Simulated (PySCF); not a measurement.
# AlSi3N3H8OF2: results and run times by method

AlSi3N3H8OF2 has 18 atoms, and is taken here as neutral and with spin multiplicity 1. An NMR calculation at the PBE0/pcSseg-1 level (238 basis functions) needed 85 s in PySCF, on 1 thread of an Intel Xeon Platinum 8375C (Ice Lake). Every run below took under five minutes.

Neighbour distances include: Si–O 1.60 Å, Al–F 1.65 Å, Si–N 1.70 to 1.76 Å, Al–O 1.70 Å. NMR calculations, computed with PySCF 2.14.0 (with in-house routines). Settings: density fitting. Each run used 1 thread of an Intel Xeon Platinum 8375C (Ice Lake).

| Method | Basis | Mean H shielding (ppm) | HOMO–LUMO gap (eV) | Wall time | Notes |
| --- | --- | --- | --- | --- | --- |
| CAM-B3LYP | cc-pVDZ (196 functions) | 28.30 | 9.26 | 86 s |  |
| PBE0 | pcSseg-1 (238 functions) | 27.96 | 6.88 | 85 s | also field gradients |

No cost ratio is given, since the runs differ in settings.

Times are wall-clock times, each measured once on a host shared with other jobs, which makes it rough. The results hold for the settings shown, and need not be converged.
